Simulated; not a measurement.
C3FZn: results and run times by method

C3FZn has 5 atoms, and is taken here with a charge of −1 and with spin multiplicity 1. A run at the CCSD(T)/def2-SVPD level (117 basis functions) finished in 22 s, on 2 threads of an Arm Neoverse V2. Every run below took under a minute.

Neighbour distances: Zn–F 1.80 Å, Zn–C 1.89 Å, C–C 1.39 to 1.46 Å. Single points, run with an electronic-structure code. Hardware for each run: 2 threads of an Arm Neoverse V2.

Method   Basis                        Energy (hartree)  Correlation energy (hartree)  HOMO–LUMO gap (eV)  Wall time  Notes
PBE0     def2-TZVPD (202 functions)   −1993.04737       –                             3.28                5.7 s      also forces
MP2      def2-TZVPPD (218 functions)  −1992.33510       −1.53164                      –                   5.1 s      9 frozen orbitals
CCSD(T)  def2-SVPD (117 functions)    −1991.30543       −0.98297                      –                   22 s       9 frozen orbitals

No ratio to PBE0/def2-TZVPD is drawn for MP2/def2-TZVPPD or CCSD(T)/def2-SVPD, since the runs differ in settings.

Another geometry was used too. Neighbour distances: Zn–F 1.88 Å, Zn–C 1.94 Å, C–C 1.37 to 1.56 Å. Single point, computed with an electronic-structure code. Settings: def2-SVPD (117 functions); no search from other starts. r²SCAN-D4 took 2.0 s on 2 threads of an Arm Neoverse V2. Result: energy −1992.91050 hartree.

The CCSD(T)/def2-SVPD run was launched with:
    dft run input.yaml --threads 2 --pin off --max-ram 4350MiB --events-out events.jsonl --progress --plain --runs-dir runs

Times are wall-clock times, each measured once on a shared host, where other jobs can slow it. The program was a development build of December 2026, and later builds may differ in speed. Unless noted, its times include a search for a lower state from other starts. The results hold for the settings shown, and need not be converged.
